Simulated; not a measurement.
# The cost of calculations on Pd5HgP

The system is a crystal of composition Pd5HgP. A relaxation of cell and atoms at the r²SCAN level (7 atoms, 10×10×6 k mesh) needed 8.4 min, on 1 thread of an Arm Neoverse V1. Every run below took under ten minutes.

Starting cell: 7 atoms, space group P4/mmm, edges of 3.951, 3.951 and 7.061 Å, angles of 90°, 15.74 Å³ per atom. Relaxations of cell and atoms, computed with an electronic-structure code. Settings: a 10×10×6 k mesh; no spin polarisation.
- PBE (plane waves to 420 eV with PAW): 1.9 min on 1 thread of an Intel Xeon 6975P-C (Granite Rapids); relaxed volume 16.04 Å³/atom, no gap
- r²SCAN (plane waves to 500 eV with PAW; also fields on a grid): 8.4 min on 1 thread of an Arm Neoverse V1; relaxed volume 15.66 Å³/atom, no gap

No ratio is drawn from the two times, since the runs differ in hardware and settings.

The r²SCAN run was launched with `dft run input.yaml --threads 1 --pin off --max-ram 2560MiB --backend cpu --events-out ev --progress --plain --runs-dir out`.

Each time is the wall time of a single run on a host shared with other jobs, which makes it rough. The times of the program are those of a development build of December 2026. Results belong to these settings; their convergence is not shown here.
